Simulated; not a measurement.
# C2H5O2Si: results and run times by method

C2H5O2Si (SMILES [CH]=C[SiH](O)O) has 10 atoms, and is taken here as neutral and with spin multiplicity 2. A run at the CCSD(T)/def2-TZVPP level (236 basis functions) finished in 10 min, on 4 threads of an Intel Xeon Platinum 8488C (Sapphire Rapids).

Neighbour distances include: Si–O 1.64 Å, Si–C 1.87 Å, C–C 1.30 Å, Si–H 1.48 Å. Single points, computed with an electronic-structure code. Settings: unrestricted. Each run used 4 threads of an Intel Xeon Platinum 8488C (Sapphire Rapids).

| Method | Basis | Energy (hartree) | Correlation energy (hartree) | Dipole (D) | Wall time | Notes |
| --- | --- | --- | --- | --- | --- | --- |
| LDA | def2-TZVPP (236 functions) | −516.29805 | – | – | 1.1 s |  |
| BLYP-D4 | def2-TZVPP (236 functions) | −519.23082 | – | – | 2.1 s |  |
| B97M-V | def2-TZVPP (236 functions) | −519.15661 | – | – | 7.0 s |  |
| r²SCAN-D4 | def2-TZVPP (236 functions) | −519.13455 | – | 2.70 | 4.1 s | also forces |
| HSE06-D4 | def2-TZVPP (236 functions) | −518.88208 | – | – | 3.6 s |  |
| PBE0-D4 | def2-TZVPP (236 functions) | −518.90033 | – | – | 3.2 s |  |
| r²SCANh-D4 | def2-TZVPP (236 functions) | −519.12028 | – | – | 5.5 s |  |
| B2PLYP | def2-TZVPP (236 functions) | −518.99022 | – | – | 5.5 s | 9 frozen orbitals |
| MP2 | def2-QZVPP (448 functions) | −518.41406 | −0.94380 | – | 20 s | 9 frozen orbitals |
| RPA@PBE | def2-TZVPP (236 functions) | −518.81719 | −1.43204 | – | 5.5 s | 9 frozen orbitals |
| CCSD(T) | def2-TZVPP (236 functions) | −518.40272 | −0.95269 | – | 10 min | 9 frozen orbitals |

No ratio to LDA/def2-TZVPP is drawn for the higher levels, because of different settings or searches for a lower state. ⟨S²⟩ of the unrestricted determinant reaches 0.92, against 0.75 for a pure spin state.

Another geometry was used too. Neighbour distances include: Si–O 1.64 Å, Si–C 1.86 Å, C–C 1.30 Å, Si–H 1.48 Å. Single points, computed with an electronic-structure code. Settings: unrestricted.

| Method | Basis | Energy (hartree) | Correlation energy (hartree) | Dipole (D) | Wall time | Hardware | Notes |
| --- | --- | --- | --- | --- | --- | --- | --- |
| PBE-D4 | def2-TZVPP (236 functions) | −518.86629 | – | 1.33 | 6.0 s | 2 threads, AMD EPYC 7R13 (Zen 3) | also forces |
| MP2 | def2-QZVPP (448 functions) | −518.41653 | −0.94352 | – | 7.0 s | 1 × NVIDIA H100 + 2 threads, AMD EPYC 7R13 (Zen 3) | 9 frozen orbitals |
| CCSD(T) | def2-TZVPP (236 functions) | −518.40528 | −0.95240 | – | 7.0 s | 1 × NVIDIA H100 + 2 threads, AMD EPYC 7R13 (Zen 3) | 9 frozen orbitals |

No ratio to PBE-D4/def2-TZVPP is drawn for MP2/def2-QZVPP or CCSD(T)/def2-TZVPP, since the runs differ in hardware and settings. ⟨S²⟩ of the unrestricted determinant reaches 0.92, against 0.75 for a pure spin state.

Neighbour distances at the start include: Si–O 1.62 to 1.63 Å, Si–C 1.92 Å, C–C 1.29 Å, Si–H 1.46 Å. Geometry optimisation, computed with an electronic-structure code. Settings: def2-TZVP (191 functions); unrestricted. PBE0-D4 took 73 s on one NVIDIA H100 GPU and 2 threads of an AMD EPYC 7R13 (Zen 3). Result: energy −518.89845 hartree, dipole 1.27 D.

The CCSD(T)/def2-TZVPP (CPU) run was launched with `dft run in.yaml --threads 4 --pin off --events-out ev --progress --plain --max-ram 10444MiB`.

Times are wall-clock times, each measured once on a shared host, where other jobs can slow it. Other jobs may have used the GPU too. The times of the program are those of a development build of December 2026. Unless noted, its times include a search for a lower state from other starts. Results belong to these settings; their convergence is not shown here.
